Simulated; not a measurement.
PtCu2 at 9 levels of theory: results, times and hardware

PtCu2 has 3 atoms, and is taken here as neutral and with spin multiplicity 5, which need not be its ground state. A run at the RPA@PBE/def2-TZVP level (130 basis functions) finished in 7.5 s, on 4 threads of an Arm Neoverse V2, building on an earlier run. Every run below took under a minute.

Neighbour distances: Pt–Cu 2.41 Å, Cu–Cu 2.43 Å. Single points, computed with an electronic-structure code. Settings: def2-TZVP (130 functions); unrestricted; no search from other starts; core potential; started from an earlier run. Each run used 4 threads of an Arm Neoverse V2.

Method        Energy (hartree)  Correlation energy (hartree)  Wall time  Notes
BLYP-D4       −3400.52405       –                             9.0 s
PBE-D4        −3399.89349       –                             9.0 s
r²SCAN-D4     −3400.35531       –                             19 s
HF            −3396.22800       –                             9.0 s
CAM-B3LYP-D4  −3400.44654       –                             11 s
PBE0-D4       −3399.80823       –                             9.5 s
ωB97X-V       −3399.90502       –                             24 s
B2PLYP        −3399.48047       –                             18 s       18 frozen orbitals
RPA@PBE       −3397.71053       −1.66920                      7.5 s      18 frozen orbitals

No ratio to PBE-D4 is drawn for the higher levels, because of a start from an earlier run. ⟨S²⟩ of the unrestricted determinant reaches 6.30, against 6.00 for a pure spin state.

The RPA@PBE run was launched with:
    dft run in.yaml --threads 4 --pin off --events-out ev --progress --plain --max-ram 3916MiB

Each time is the wall time of a single run on a shared host, where other jobs can slow it. The program was a development build of December 2026, and later builds may differ in speed. The results hold for the settings shown, and need not be converged.
